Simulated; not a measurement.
# Timings for CH4BIn: r²SCAN, CCSD(T) and more

CH4BIn has 7 atoms, and is taken here with a charge of +1 and with spin multiplicity 2. A run at the CCSD(T)/def2-SVP level (74 basis functions) took 25 s, on 1 thread of an Arm Neoverse N1. Every run below took under a minute.

Neighbour distances: In–C 2.56 Å, B–C 1.54 Å, C–H 1.10 to 1.11 Å, B–H 1.21 Å. Single points, run with an electronic-structure code. Settings: unrestricted; core potential. Each run used 1 thread of an Arm Neoverse N1.

| Method | Basis | Energy (hartree) | Correlation energy (hartree) | Wall time | Notes |
| --- | --- | --- | --- | --- | --- |
| PBE0 | def2-TZVPD (166 functions) | −255.13500 | – | 19 s | also forces |
| MP2 | def2-TZVPP (168 functions) | −254.36883 | −0.50142 | 15 s | 6 frozen orbitals |
| CCSD(T) | def2-SVP (74 functions) | −254.10170 | −0.31126 | 25 s | 6 frozen orbitals |

No ratio to PBE0/def2-TZVPD is drawn for MP2/def2-TZVPP or CCSD(T)/def2-SVP, since the runs differ in settings.

Another geometry was used too. Neighbour distances: In–C 2.72 Å, B–C 1.50 Å, C–H 1.09 Å, B–H 1.17 to 1.18 Å. Single point, computed with an electronic-structure code. Settings: def2-SVP (74 functions); unrestricted; no search from other starts; core potential. r²SCAN-D4 took 6.0 s on 1 thread of an Arm Neoverse N1. Result: energy −255.16633 hartree.

The CCSD(T)/def2-SVP run was launched with `dft run input.yaml --threads 1 --pin off --max-ram 2610MiB --events-out events.jsonl --progress --plain --runs-dir runs`.

Each time is the wall time of a single run on a host shared with other jobs, which makes it rough. The program was a development build of December 2026, and later builds may differ in speed. Unless noted, its times include a search for a lower state from other starts. The results hold for the settings shown, and need not be converged.
